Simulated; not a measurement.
# Timings for C48H24S12: PBE, PBE0 and more

C48H24S12 has 84 atoms, and is taken here with a charge of −1 and with spin multiplicity 2. A run at the PBE0-D4/def2-TZVP level (2076 basis functions) took 72 s, on one NVIDIA H100 GPU and 11 threads of an AMD EPYC 7R13 (Zen 3). Every run below took under five minutes.

Neighbour distances: C–S 1.75 Å, C–C 1.40 to 1.44 Å, C–H 1.10 Å. Single points, run with an electronic-structure code. Settings: def2-TZVP (2076 functions); unrestricted; no search from other starts; density fitting. Each run used one NVIDIA H100 GPU and 11 threads of an AMD EPYC 7R13 (Zen 3).

| Method | Energy (hartree) | Wall time | Notes |
| --- | --- | --- | --- |
| PBE-D4 | −6618.62963 | 37 s | started from an earlier run |
| revPBE-D4 | −6621.90319 | 37 s | started from an earlier run |
| PBE0-D4 | −6619.05572 | 72 s |  |

No ratio to PBE-D4 is drawn for PBE0-D4, since the runs differ in settings.

The PBE0-D4 run was launched with `dft run in.yaml --threads 11 --pin off --events-out ev --progress --plain --max-ram 174080MiB --backend cuda --devices 0, --max-vram 75GiB`.

Times are wall-clock times, each measured once on a shared host, where other jobs can slow it. The program was a development build of December 2026, and later builds may differ in speed. Results belong to these settings; their convergence is not shown here.
